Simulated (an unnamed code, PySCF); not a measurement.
# MoSiH3OF5 at 10 levels of theory: results, times and hardware

MoSiH3OF5 has 11 atoms, and is taken here as neutral and with spin multiplicity 1.

Neighbour distances: Mo–F 1.83 Å, Mo–O 1.81 Å, Si–O 1.67 Å, Si–H 1.48 Å. Single points, computed with PySCF 2.14.0. Settings: density fitting; core potential. Hardware for each run: 2 threads of an Intel Xeon Platinum 8375C (Ice Lake).

| Method | Basis | Energy (hartree) | Correlation energy (hartree) | HOMO–LUMO gap (eV) | Dipole (D) | Wall time | Notes |
| --- | --- | --- | --- | --- | --- | --- | --- |
| PBE-D4 | def2-TZVPP (326 functions) | −933.85380 | – | 3.63 | 4.27 | 60 s |  |
| SVWN5 | def2-TZVPP (326 functions) | −929.57113 | – | 3.53 | 4.48 | 54 s |  |
| r²SCAN-D4 | def2-TZVPP (326 functions) | −934.29115 | – | 3.88 | 4.35 | 89 s |  |
| B3LYP-D4 | def2-TZVPP (326 functions) | −934.54425 | – | 5.18 | 4.49 | 45 s |  |
| PBE0-D4 | def2-TZVPP (326 functions) | −933.78686 | – | 5.60 | 4.48 | 44 s |  |
| ωB97M-V | def2-TZVPP (326 functions) | −934.20744 | – | 9.97 | 4.31 | 3.8 min |  |
| PBE-QIDH | def2-TZVPP (326 functions) | −933.53525 | – | – | – | 50 s | 12 frozen orbitals |
| MP2 | def2-TZVPP (326 functions) | −932.87042 | −2.17527 | – | – | 18 s | 12 frozen orbitals |
| CCSD(T) | def2-SVP (148 functions) | −931.48952 | −1.68210 | – | – | 11 min | 12 frozen orbitals |

With matching settings and hardware, ωB97M-V/def2-TZVPP took about 3.7 times as long as PBE-D4/def2-TZVPP, PBE-QIDH/def2-TZVPP about 0.83 times and MP2/def2-TZVPP about 0.30 times. A ratio under one can come from fewer iterations or a quieter host. No ratio to PBE-D4/def2-TZVPP is drawn for CCSD(T)/def2-SVP, since the runs differ in settings.

Another geometry was used too. Neighbour distances: Mo–F 1.83 Å, Mo–O 1.80 Å, Si–O 1.70 Å, Si–H 1.49 Å. Single points, run with the unnamed code. Settings: core potential. Hardware for each run: 8 threads of an Intel Xeon Platinum 8375C (Ice Lake).

| Method | Basis | Energy (hartree) | Dipole (D) | Notes |
| --- | --- | --- | --- | --- |
| PBE-D4 | def2-TZVPP | −933.85346 | 4.53 | also forces |
| r²SCAN-D4 | def2-TZVPP | −934.29037 | 4.61 | also forces |
| B3LYP-D4 | def2-TZVPP | −934.54361 | 4.77 | also forces |
| B2PLYP | def2-TZVPP | −933.95433 | – |  |
| MP2 | def2-TZVPP | −932.87071 | – |  |
| CCSD(T) | def2-TZVP (269 functions) | −932.82600 | – |  |

The CCSD(T)/def2-TZVP run was launched with `dft run input.yaml --threads 8 --pin off --max-ram 18432MiB --backend cpu --events-out ev --progress --plain --runs-dir out`.

Times are wall-clock times, each measured once on a shared host, where other jobs can slow it. The unnamed code was a development build of December 2026. Results belong to these settings; their convergence is not shown here.
